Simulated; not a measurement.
# The cost of calculations on C4H6Li

C4H6Li has 11 atoms, and is taken here with a charge of +1 and with spin multiplicity 1. A run at the r²SCAN-D4/def2-SVP level (95 basis functions) finished in 1.2 s, on 2 threads of an Arm Neoverse V2.

Neighbour distances: C–C 1.21 to 1.53 Å, Li–C 2.24 to 2.28 Å, C–H 1.06 to 1.10 Å. Single points, computed with an electronic-structure code. Hardware for each run: 2 threads of an Arm Neoverse V2.

| Method | Basis | Energy (hartree) | Wall time | Notes |
| --- | --- | --- | --- | --- |
| r²SCAN-D4 | def2-SVP (95 functions) | −163.06623 | 1.2 s | no search from other starts |
| HF | STO-3G (31 functions) | −160.23800 | 0.10 s |  |

No cost ratio is given, since the runs differ in settings.

The r²SCAN-D4/def2-SVP run was launched with `dft run input.yaml --threads 2 --pin off --max-ram 4350MiB --events-out events.jsonl --progress --plain --runs-dir runs`.

Each time is the wall time of a single run on a shared host, where other jobs can slow it. The times of the program are those of a development build of December 2026. Unless noted, its times include a search for a lower state from other starts. Results belong to these settings; their convergence is not shown here.
